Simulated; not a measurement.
# What PBE and CCSD(T) cost for CH3AlBCl

CH3AlBCl has 7 atoms, and is taken here as neutral and with spin multiplicity 1. A run at the CCSD(T)/def2-TZVPP level (188 basis functions) took 35 s, on 2 threads of an Arm Neoverse V1. Every run below took under a minute.

Neighbour distances: B–Cl 1.81 Å, Al–B 2.21 Å, B–C 1.55 Å, C–H 1.09 to 1.10 Å. Single points, computed with an electronic-structure code. Settings: def2-TZVPP (188 functions). Each one ran with 2 threads of an Arm Neoverse V1.
- PBE-D4: 2.4 s; energy −767.00240 hartree
- r²SCAN-D4: 5.5 s; energy −767.31319 hartree
- B3LYP-D4: 2.6 s; energy −767.47318 hartree
- PBE0-D4: 2.9 s; energy −767.07236 hartree, HOMO–LUMO gap 2.90 eV
- ωB97M-V: 10 s; energy −767.34789 hartree
- CCSD(T) (12 frozen orbitals): 35 s; energy −766.33456 hartree, correlation energy −0.58766 hartree

On like hardware and at like settings, r²SCAN-D4 took about 2.3 times as long as PBE-D4, ωB97M-V about 4.2 times and CCSD(T) about 15 times.

The CCSD(T) run was launched with `dft run in.yaml --threads 2 --pin off --events-out ev --progress --plain --max-ram 4352MiB`.

Each time is the wall time of a single run on a shared host, where other jobs can slow it. The times of the program are those of a development build of December 2026. Unless noted, its times include a search for a lower state from other starts. The results hold for the settings shown, and need not be converged.
